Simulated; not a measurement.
# What PBE and CCSD(T) cost for AuB6

AuB6 has 7 atoms, and is taken here with a charge of −1 and with spin multiplicity 1. A run at the CCSD(T)/def2-SVPD level (155 basis functions) took 52 s, on 4 threads of an AMD EPYC 7R43 (Zen 3), building on an earlier run.

Neighbour distances: Au–B 1.98 Å, B–B 1.53 to 1.79 Å. Single points, computed with an electronic-structure code. Settings: no search from other starts; core potential; started from an earlier run. Hardware for each run: 4 threads of an AMD EPYC 7R43 (Zen 3).

| Method | Basis | Energy (hartree) | Correlation energy (hartree) | HOMO–LUMO gap (eV) | Wall time | Notes |
| --- | --- | --- | --- | --- | --- | --- |
| PBE-D4 | def2-TZVPD (265 functions) | −284.59315 | – | 0.58 | 4.7 s | also forces |
| r²SCAN-D4 | def2-TZVPD (265 functions) | −284.73220 | – | 0.75 | 7.5 s |  |
| B3LYP-D4 | def2-TZVPD (265 functions) | −284.82957 | – | 1.65 | 7.0 s |  |
| PBE0-D4 | def2-TZVPD (265 functions) | −284.54830 | – | 1.97 | 6.0 s |  |
| ωB97M-V | def2-TZVPD (265 functions) | −284.59196 | – | 5.36 | 36 s |  |
| MP2 | def2-TZVPD (265 functions) | −283.78626 | −1.07926 | – | 9.0 s | 6 frozen orbitals |
| CCSD(T) | def2-SVPD (155 functions) | −283.51903 | −0.97180 | – | 52 s | 6 frozen orbitals |

No ratio to PBE-D4/def2-TZVPD is drawn for the higher levels, since the runs differ in settings.

The CCSD(T)/def2-SVPD run was launched with `dft run in.yaml --threads 4 --pin off --events-out ev --progress --plain --max-ram 4787MiB`.

Times are wall-clock times, each measured once on a host shared with other jobs, which makes it rough. The times of the program are those of a development build of December 2026. Results belong to these settings; their convergence is not shown here.
